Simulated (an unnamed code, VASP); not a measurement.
# How long does r²SCAN take for YbAg2?

The system is a crystal of composition YbAg2. A run at the r²SCAN level (3 atoms, 7×7×7 k mesh) finished in 10 min in VASP, with 1 MPI rank on an AMD EPYC 7R13 (Zen 3).

Starting cell: 3 atoms, space group I4/mmm, edges of 5.220 Å, angles of 139.2°, 139.2° and 59.1°, 20.06 Å³ per atom. Relaxation of cell and atoms, run with the unnamed code. Settings: plane waves to 420 eV with PAW; a 7×7×7 k mesh; no spin polarisation; PBE. Result: relaxed volume 22.09 Å³/atom, no gap.

Another cell: 3 atoms, space group I4/mmm, edges of 3.615, 3.615 and 5.186 Å, angles of 69.6°, 69.6° and 90°, 19.65 Å³ per atom. Single point with forces and stress, computed with VASP 6.6.1. Settings: plane waves to 800 eV with PAW (Ag, Yb); a 7×7×7 k mesh; no spin polarisation. r²SCAN took 10 min with 1 MPI rank on an AMD EPYC 7R13 (Zen 3). Result: no gap, pressure 5.5 GPa, largest force 0.322 eV/Å.

The time of r²SCAN includes a first step with PBE, which took 3.4 min. A busy host probably lengthened the run of r²SCAN.

Each step of the r²SCAN run was launched with `mpirun -np 1 vasp_std > vasp.out`.

Each time is the wall time of a single run on a shared host, where other jobs can slow it. Results belong to these settings; their convergence is not shown here.
